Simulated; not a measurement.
# What PBE and r²SCAN cost for Zr3W4Se

The system is a crystal of composition Zr3W4Se. A run at the r²SCAN level (8 atoms, 10×10×4 k mesh) needed 55 s, on 1 thread of an Intel Xeon 6975P-C (Granite Rapids). Every run below took under a minute.

Cell: 8 atoms, space group P4/mmm, edges of 3.247, 3.247 and 14.088 Å, angles of 90°, 18.57 Å³ per atom. Single points with forces and stress, computed with an electronic-structure code. Settings: no spin polarisation. Each run used 1 thread of an Intel Xeon 6975P-C (Granite Rapids).

| Method | Basis | k mesh | Gap (eV) | Pressure (GPa) | Largest force (eV/Å) | Wall time |
| --- | --- | --- | --- | --- | --- | --- |
| PBE | PAW, 420 eV | 6×6×2 | none | 0.1 | 0.107 | 6.5 s |
| r²SCAN | PAW, 500 eV | 10×10×4 | none | −1.7 | 0.202 | 55 s |

No cost ratio is given, since the runs differ in settings.

The r²SCAN run was launched with `dft run input.yaml --threads 1 --pin off --max-ram 2560MiB --backend cpu --events-out ev --progress --plain --runs-dir out`.

Each time is the wall time of a single run on a host shared with other jobs, which makes it rough. The times of the program are those of a development build of December 2026. Results belong to these settings; their convergence is not shown here.
